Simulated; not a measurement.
What r²SCAN and PBE0 cost for C3H7FMgO

C3H7FMgO (SMILES CC(C)[O][Mg][F]) has 13 atoms, and is taken here as neutral and with spin multiplicity 3, which need not be its ground state. A run at the PBE0/def2-SVPD level (183 basis functions) finished in 52 s, on 2 threads of an AMD EPYC 7R43 (Zen 3). Every run below took under a minute.

Neighbour distances include: Mg–F 1.78 Å, Mg–O 1.86 Å, C–O 1.33 Å, C–C 1.54 Å. Single points, computed with an electronic-structure code. Settings: unrestricted. Each one ran with 2 threads of an AMD EPYC 7R43 (Zen 3).

Method     Basis                     Energy (hartree)  Wall time  Notes
r²SCAN-D4  def2-SVP (123 functions)  −493.15707        12 s       no search from other starts
HF         STO-3G (41 functions)     −485.13344        1.5 s

No ratio is drawn from the two times, since the runs differ in settings.

Another geometry was used too. Neighbour distances include: Mg–F 1.76 Å, Mg–O 1.76 Å, C–O 1.38 Å, C–C 1.52 Å. Single point, run with an electronic-structure code. Settings: def2-SVPD (183 functions); unrestricted. PBE0 took 52 s on 2 threads of an AMD EPYC 7R43 (Zen 3). Result: energy −492.91369 hartree.

The PBE0/def2-SVPD run was launched with:
    dft run input.yaml --threads 2 --pin off --max-ram 5220MiB --events-out events.jsonl --progress --plain --runs-dir runs

Times are wall-clock times, each measured once on a shared host, where other jobs can slow it. The program was a development build of December 2026, and later builds may differ in speed. Unless noted, its times include a search for a lower state from other starts. The results hold for the settings shown, and need not be converged.
